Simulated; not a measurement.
# What r²SCAN and CCSD(T) cost for C2H9BOSi

C2H9BOSi (SMILES BO[SiH2]CC) has 14 atoms, and is taken here as neutral and with spin multiplicity 1. A run at the CCSD(T)/def2-SVP level (119 basis functions) took 12 s, on 2 threads of an Intel Xeon at 2.7 GHz.

Neighbour distances include: Si–O 1.69 Å, Si–C 1.88 Å, B–O 1.35 Å, C–C 1.54 Å. Single points, computed with an electronic-structure code. Each one ran with 2 threads of an Intel Xeon at 2.7 GHz.

| Method | Basis | Energy (hartree) | Correlation energy (hartree) | Wall time | Notes |
| --- | --- | --- | --- | --- | --- |
| MP2 | def2-TZVPP (292 functions) | −470.44288 | −0.81503 | 8.1 s | 9 frozen orbitals |
| CCSD(T) | def2-SVP (119 functions) | −470.05451 | −0.74043 | 12 s | 9 frozen orbitals |

No cost ratio is given, since the runs differ in settings.

Another geometry was used too. Neighbour distances include: Si–O 1.62 Å, Si–C 1.91 Å, B–O 1.31 Å, C–C 1.53 Å. Single point, run with an electronic-structure code. Settings: def2-SVP (119 functions); no search from other starts. r²SCAN-D4 took 1.7 s on 2 threads of an Intel Xeon at 2.7 GHz. Result: energy −470.89283 hartree.

The CCSD(T)/def2-SVP run was launched with `dft run input.yaml --threads 2 --pin off --max-ram 4350MiB --events-out events.jsonl --progress --plain --runs-dir runs`.

Times are wall-clock times, each measured once on a shared host, where other jobs can slow it. The program was a development build of December 2026, and later builds may differ in speed. Unless noted, its times include a search for a lower state from other starts. Results belong to these settings; their convergence is not shown here.
